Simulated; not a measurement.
# What PBE and CCSD(T) cost for CH2N2O2

CH2N2O2 (SMILES N#N.O=CO) has 7 atoms, and is taken here as neutral and with spin multiplicity 1. A run at the CCSD(T)/def2-TZVPPD level (225 basis functions) needed 26 s, on 4 threads of an Intel Xeon 6975P-C (Granite Rapids). Every run below took under a minute.

Neighbour distances: N–N 1.09 Å, C–O 1.20 to 1.33 Å, O–H 0.97 Å, C–H 1.10 Å. No bond of normal length joins N2 and CH2O2, which come within 2.21 Å. Single points, computed with an electronic-structure code. Hardware for each run: 4 threads of an Intel Xeon 6975P-C (Granite Rapids).

| Method | Basis | Energy (hartree) | Correlation energy (hartree) | HOMO–LUMO gap (eV) | Wall time | Notes |
| --- | --- | --- | --- | --- | --- | --- |
| BLYP-D4 | def2-TZVPPD (225 functions) | −299.38906 | – | – | 1.2 s |  |
| PBE-D4 | def2-TZVPPD (225 functions) | −299.10621 | – | – | 0.80 s |  |
| B97M-V | def2-TZVPPD (225 functions) | −299.35968 | – | – | 2.6 s |  |
| r²SCAN-D4 | def2-TZVPPD (225 functions) | −299.26951 | – | – | 1.9 s |  |
| HF | STO-3G (27 functions) | −293.70947 | – | – | 0.10 s |  |
| HSE06-D4 | def2-TZVPPD (225 functions) | −299.08110 | – | – | 1.4 s |  |
| PBE0-D4 | def2-TZVPPD (225 functions) | −299.09501 | – | 7.54 | 1.4 s |  |
| ωB97M-V | def2-TZVPPD (225 functions) | −299.34737 | – | – | 3.7 s |  |
| B2PLYP | def2-TZVPPD (225 functions) | −299.22905 | – | – | 3.0 s | 5 frozen orbitals |
| MP2 | def2-QZVPPD (387 functions) | −298.92897 | −1.07435 | – | 7.0 s | 5 frozen orbitals |
| CCSD(T) | def2-TZVPPD (225 functions) | −298.89498 | −1.05247 | – | 26 s | 5 frozen orbitals |

On like hardware and at like settings, ωB97M-V/def2-TZVPPD took about 3.0 times as long as BLYP-D4/def2-TZVPPD, B2PLYP/def2-TZVPPD about 2.4 times and CCSD(T)/def2-TZVPPD about 20 times. No ratio to BLYP-D4/def2-TZVPPD is drawn for MP2/def2-QZVPPD, since the runs differ in settings.

The CCSD(T)/def2-TZVPPD run was launched with `dft run in.yaml --threads 4 --pin off --events-out ev --progress --plain --max-ram 9574MiB`.

Each time is the wall time of a single run on a shared host, where other jobs can slow it. The program was a development build of December 2026, and later builds may differ in speed. Unless noted, its times include a search for a lower state from other starts. Results belong to these settings; their convergence is not shown here.
